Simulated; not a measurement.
# C2H5ClSi: results and run times by method

C2H5ClSi (SMILES CC=[SiH]Cl) has 9 atoms, and is taken here as neutral and with spin multiplicity 1. A geometry optimisation at the PBE0-D4/6-31G* level (78 basis functions) finished in 27 s, on 1 thread of an Intel Xeon 6975P-C (Granite Rapids). Every run below took under a minute.

Neighbour distances at the start include: Si–Cl 2.02 Å, Si–C 1.75 Å, C–C 1.51 Å, Si–H 1.45 Å. Geometry optimisations, run with an electronic-structure code.
- PBE-D4 (def2-SVP, 89 functions): 50 s on 1 thread of an Arm Neoverse V2; energy −828.16641 hartree, dipole 1.10 D
- PBE0-D4 (6-31G*, 78 functions): 27 s on 1 thread of an Intel Xeon 6975P-C (Granite Rapids); energy −828.50061 hartree, dipole 1.57 D

No ratio is drawn from the two times, since the runs differ in hardware and settings.

Another geometry was used too. Neighbour distances include: Si–Cl 2.02 Å, Si–C 1.75 Å, C–C 1.50 Å, Si–H 1.45 Å. Single point, run with an electronic-structure code. Settings: def2-SVP (89 functions); no search from other starts. r²SCAN-D4 took 4.8 s on 2 threads of an Intel Xeon at 2.5 GHz (Skylake/Cascade Lake). Result: energy −828.50311 hartree.

The PBE0-D4/6-31G* run was launched with `dft run input.yaml --threads 1 --pin off --max-ram 2048MiB --backend cpu --events-out ev --progress --plain --runs-dir out`.

Each time is the wall time of a single run on a shared host, where other jobs can slow it. The program was a development build of December 2026, and later builds may differ in speed. Unless noted, its times include a search for a lower state from other starts. Results belong to these settings; their convergence is not shown here.
